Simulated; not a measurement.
# What PBE and PBE0 cost for In5N6

In5N6 has 11 atoms, and is taken here with a charge of −1 and with spin multiplicity 3, which need not be its ground state. A run at the PBE0-D4/def2-SVP level (214 basis functions) needed 57 s, on 4 threads of an Arm Neoverse V1. Every run below took under a minute.

Neighbour distances: In–In 2.98 to 3.13 Å, In–N 1.99 to 2.17 Å. Single points, run with an electronic-structure code. Settings: def2-SVP (214 functions); unrestricted; no search from other starts; core potential. Each one ran with 4 threads of an Arm Neoverse V1.
- PBE-D4 (started from an earlier run): 44 s; energy −1278.42494 hartree
- revPBE-D4 (started from an earlier run): 43 s; energy −1278.94762 hartree
- PBE0-D4: 57 s; energy −1278.33054 hartree

No ratio to PBE-D4 is drawn for PBE0-D4, since the runs differ in settings.

The PBE0-D4 run was launched with `dft run in.yaml --threads 4 --pin off --events-out ev --progress --plain --max-ram 6963MiB`.

Times are wall-clock times, each measured once on a host shared with other jobs, which makes it rough. The times of the program are those of a development build of December 2026. Results belong to these settings; their convergence is not shown here.
